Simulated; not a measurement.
# Sr9Zr8TiO27 at 2 levels of theory: results, times and hardware

The system is a periodic cell of composition Sr9Zr8TiO27. A run at the HSE06 level (135 atoms, 1×1×1 k mesh) took 67 s, on one NVIDIA GB200 GPU and 8 threads of an Arm Neoverse V2.

Cell: 135 atoms, space group P1, edges of 12.233 Å, angles of 90°, 13.56 Å³ per atom. Single point with forces, populations and analysis of states, computed with an electronic-structure code. Settings: plane waves to 420 eV with PAW; a 1×1×1 k mesh; no spin polarisation. HSE06 took 67 s on one NVIDIA GB200 GPU and 8 threads of an Arm Neoverse V2. Result: gap 4.51 eV, largest force 0.256 eV/Å.

Starting cell: 135 atoms, space group P1, edges of 12.304 Å, angles of 90°, 13.80 Å³ per atom. Relaxation of the atoms and part of the cell, computed with an electronic-structure code. Further output: populations. Settings: plane waves to 420 eV with PAW; a 1×1×1 shifted k mesh; no spin polarisation. PBEsol took 55 s on one NVIDIA GB200 GPU and 8 threads of an Arm Neoverse V2. Result: relaxed volume 13.56 Å³/atom, gap 3.24 eV.

The HSE06 run was launched with `dft run in.yaml --threads 8 --pin off --max-ram 118750MiB --runs-dir r --events-out ev --progress --plain --backend cuda --devices 0, --max-vram 170GiB`.

Times are wall-clock times, each measured once on a host shared with other jobs, which makes it rough. Other jobs may have used the GPU too. The times of the program are those of a development build of December 2026. Gaps are read on the k mesh, which can miss the band edges. The results hold for the settings shown, and need not be converged.
